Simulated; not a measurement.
What PBEsol and r²SCAN cost for Ge5Si3

The system is a periodic cell of composition Ge5Si3. A relaxation of cell and atoms at the r²SCAN level (16 atoms, 5×5×6 k mesh) finished in 1.8 min, on 8 threads of an Intel Xeon 6975P-C (Granite Rapids).

Starting cell: 16 atoms, space group P1, edges of 7.847, 7.850 and 6.482 Å, angles of 90°, 90° and 120°, 21.61 Å³ per atom. Relaxation of cell and atoms, run with an electronic-structure code. Settings: plane waves to 500 eV with PAW; a 5×5×6 k mesh; no spin polarisation. r²SCAN took 1.8 min on 8 threads of an Intel Xeon 6975P-C (Granite Rapids). Result: relaxed volume 21.68 Å³/atom, gap 0.42 eV.

Starting cell: 16 atoms, space group P1, edges of 7.843, 7.844 and 6.480 Å, angles of 90°, 90° and 120°, 21.58 Å³ per atom. Relaxation of cell and atoms, computed with an electronic-structure code. Settings: plane waves to 420 eV with PAW; a 5×5×6 k mesh; no spin polarisation. PBEsol took 78 s on 8 threads of an Intel Xeon 6975P-C (Granite Rapids). Result: relaxed volume 21.61 Å³/atom, gap 0.11 eV.

The r²SCAN run was launched with:
    dft run input.yaml --threads 8 --pin off --max-ram 12288MiB --backend cpu --events-out ev --progress --plain --runs-dir out

Each time is the wall time of a single run on a shared host, where other jobs can slow it. The program was a development build of December 2026, and later builds may differ in speed. Gaps are read on the k mesh, which can miss the band edges. The results hold for the settings shown, and need not be converged.
